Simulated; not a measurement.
# The cost of calculations on C7H21FP2Pd

C7H21FP2Pd has 32 atoms, and is taken here with a charge of −1 and with spin multiplicity 2. A run at the PBE0-D4/def2-SVP level (284 basis functions) took 31 s, on 6 threads of an Intel Xeon at 2.7 GHz. Every run below took under a minute.

Neighbour distances include: Pd–P 2.29 Å, Pd–F 2.09 Å, Pd–C 2.04 Å, C–P 1.84 Å. Single points, run with an electronic-structure code. Settings: def2-SVP (284 functions); unrestricted; no search from other starts; core potential. Each run used 6 threads of an Intel Xeon at 2.7 GHz.

| Method | Energy (hartree) | Wall time | Notes |
| --- | --- | --- | --- |
| PBE-D4 | −1188.61111 | 26 s | started from an earlier run |
| r²SCAN-D4 | −1189.16339 | 54 s | started from an earlier run |
| PBE0-D4 | −1188.69005 | 31 s |  |

No ratio to PBE-D4 is drawn for r²SCAN-D4 or PBE0-D4, because of different settings or a start from an earlier run. The highest filled level lies above zero in at least one run, where the extra charge is then held only by the finite basis.

The PBE0-D4 run was launched with `dft run in.yaml --threads 6 --pin off --events-out ev --progress --plain --max-ram 7833MiB`.

Each time is the wall time of a single run on a host shared with other jobs, which makes it rough. The times of the program are those of a development build of December 2026. Results belong to these settings; their convergence is not shown here.
